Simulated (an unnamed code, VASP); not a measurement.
# How long does r²SCAN take for IrP?

The system is a crystal of composition IrP. A run at the r²SCAN+U level (8 atoms, 6×10×6 k mesh) took 5.8 min in VASP, with 4 MPI ranks on an Intel Xeon Platinum 8559C (Emerald Rapids).

Starting cell: 8 atoms, space group Pnma, edges of 6.872, 3.684 and 5.068 Å, angles of 90°, 16.04 Å³ per atom. Relaxation of cell and atoms, run with the unnamed code. Settings: plane waves to 420 eV with PAW; a 4×6×4 k mesh; no spin polarisation; PBE. Result: relaxed volume 14.48 Å³/atom, no gap.

Another cell: 8 atoms, space group Pnma, edges of 5.716, 3.441 and 6.187 Å, angles of 90°, 15.21 Å³ per atom. Single point with forces and stress, run with VASP 6.6.1. Settings: plane waves to 550 eV with PAW (Ir, P); a 6×10×6 k mesh; no spin polarisation. r²SCAN+U (U = 1.77 eV on Ir) took 5.8 min with 4 MPI ranks on an Intel Xeon Platinum 8559C (Emerald Rapids). Result: no gap, pressure −16.4 GPa, largest force 1.087 eV/Å.

The forces show that the atoms are well away from equilibrium. The time of r²SCAN+U includes a first step with PBE, which took 1.7 min.

Each step of the r²SCAN+U run was launched with `mpirun -np 4 vasp_std > vasp.out`.

Times are wall-clock times, each measured once on a shared host, where other jobs can slow it. The results hold for the settings shown, and need not be converged.
